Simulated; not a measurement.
# GaH4SeO2: results and run times by method

GaH4SeO2 has 8 atoms, and is taken here with a charge of +1 and with spin multiplicity 1. A run at the r²SCAN-D4/def2-SVP level (112 basis functions) finished in 4.5 s, on 2 threads of an Arm Neoverse N1. Every run below took under ten seconds.

Neighbour distances: Se–O 1.73 to 1.96 Å, Ga–O 2.19 Å, O–H 0.97 Å. No bond of normal length joins GaH2SeO2, H and H, which come within 0.82 Å. Single points, run with an electronic-structure code. Hardware for each run: 2 threads of an Arm Neoverse N1.

| Method | Basis | Energy (hartree) | Wall time | Notes |
| --- | --- | --- | --- | --- |
| r²SCAN-D4 | def2-SVP (112 functions) | −4478.20864 | 4.5 s | no search from other starts |
| HF | STO-3G (50 functions) | −4424.12904 | 3.6 s |  |

No ratio is drawn from the two times, since the runs differ in settings.

The r²SCAN-D4/def2-SVP run was launched with `dft run input.yaml --threads 2 --pin off --max-ram 4350MiB --events-out events.jsonl --progress --plain --runs-dir runs`.

Each time is the wall time of a single run on a shared host, where other jobs can slow it. The program was a development build of December 2026, and later builds may differ in speed. Unless noted, its times include a search for a lower state from other starts. The results hold for the settings shown, and need not be converged.
